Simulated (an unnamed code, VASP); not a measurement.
# How long does r²SCAN take for YScI6?

The system is a crystal of composition YScI6. A relaxation of cell and atoms at the r²SCAN+rVV10 level (8 atoms, 4×4×4 k mesh) finished in 4.6 min in the unnamed code, on 4 threads of an Intel Xeon at 2.5 GHz (Skylake/Cascade Lake).

Starting cell: 8 atoms, space group P4/mmm, edges of 5.440, 5.440 and 8.056 Å, angles of 90°, 29.80 Å³ per atom. Relaxation of cell and atoms, computed with the unnamed code. Settings: plane waves to 500 eV with PAW; a 4×4×4 k mesh; no spin polarisation. r²SCAN+rVV10 took 4.6 min on 4 threads of an Intel Xeon at 2.5 GHz (Skylake/Cascade Lake). Result: relaxed volume 31.25 Å³/atom, gap 0.58 eV.

The cell is the same as at the start above. Single point with forces and stress, computed with VASP 6.6.1. Settings: plane waves to 500 eV with PAW (I, Sc_sv, Y_sv); a 4×4×2 k mesh; no spin polarisation; PBEsol. Result: gap 0.23 eV, pressure 0.1 GPa.

The r²SCAN+rVV10 run was launched with `dft run input.yaml --threads 4 --pin off --max-ram 4608MiB --backend cpu --events-out ev --progress --plain --runs-dir out`.

Times are wall-clock times, each measured once on a host shared with other jobs, which makes it rough. The unnamed code was a development build of December 2026, and later builds may differ in speed. Gaps are read on the k mesh, which can miss the band edges. The results hold for the settings shown, and need not be converged.
